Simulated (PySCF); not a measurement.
# C6H9FO2: results and run times by method

C6H9FO2 (SMILES CCC(=CF)C(=O)OC) has 18 atoms, and is taken here as neutral and with spin multiplicity 1. An NMR calculation at the PBE0/pcSseg-1 level (198 basis functions) finished in 23 s in PySCF, on 1 thread of an AMD EPYC 9R14 (Zen 4). Every run below took under a minute.

Neighbour distances: C–F 1.33 Å, C–O 1.21 to 1.42 Å, C–C 1.33 to 1.53 Å, C–H 1.08 to 1.09 Å. NMR calculations, computed with PySCF 2.14.0 (with in-house routines). Settings: density fitting.
- BHandHLYP (pcSseg-1, 198 functions): 29 s on 1 thread of an Arm Neoverse V1; mean C shielding 92.5 ppm, mean H shielding 28.93 ppm, HOMO–LUMO gap 8.83 eV
- LC-ωPBE (MINI, 54 functions; also field gradients): 10 s on 1 thread of an AMD EPYC 9R14 (Zen 4); mean C shielding 153.1 ppm, mean H shielding 27.78 ppm, HOMO–LUMO gap 11.56 eV
- PBE0 (pcSseg-1, 198 functions; also field gradients): 23 s on 1 thread of an AMD EPYC 9R14 (Zen 4); mean C shielding 93.8 ppm, mean H shielding 28.75 ppm, HOMO–LUMO gap 6.63 eV

No ratio to BHandHLYP/pcSseg-1 is drawn for LC-ωPBE/MINI or PBE0/pcSseg-1, since the runs differ in hardware and settings.

Times are wall-clock times, each measured once on a shared host, where other jobs can slow it. The results hold for the settings shown, and need not be converged.
